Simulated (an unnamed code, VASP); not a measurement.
# What r²SCAN cost for Ag3B

The system is a crystal of composition Ag3B. A relaxation of cell and atoms at the r²SCAN level (4 atoms, 10×10×10 k mesh) finished in 54 s in the unnamed code, on 1 thread of an Arm Neoverse V2.

Starting cell: 4 atoms, space group Pm-3m, edges of 3.928 Å, angles of 90°, 15.15 Å³ per atom. Relaxation of cell and atoms, computed with the unnamed code. Settings: plane waves to 500 eV with PAW; a 10×10×10 k mesh; no spin polarisation. r²SCAN took 54 s on 1 thread of an Arm Neoverse V2. Result: relaxed volume 15.07 Å³/atom, no gap.

Starting cell: 4 atoms, space group Pm-3m, edges of 4.078 Å, angles of 90°, 16.95 Å³ per atom. Relaxation of cell and atoms, run with VASP 6.6.1. Settings: plane waves to 600 eV with PAW (Ag, B); a 4×4×4 k mesh; no spin polarisation; PBE. Result: relaxed volume 15.41 Å³/atom, no gap.

The r²SCAN run was launched with `dft run input.yaml --threads 1 --pin off --max-ram 2560MiB --backend cpu --events-out ev --progress --plain --runs-dir out`.

Each time is the wall time of a single run on a host shared with other jobs, which makes it rough. The times of the unnamed code are those of a development build of December 2026. Results belong to these settings; their convergence is not shown here.
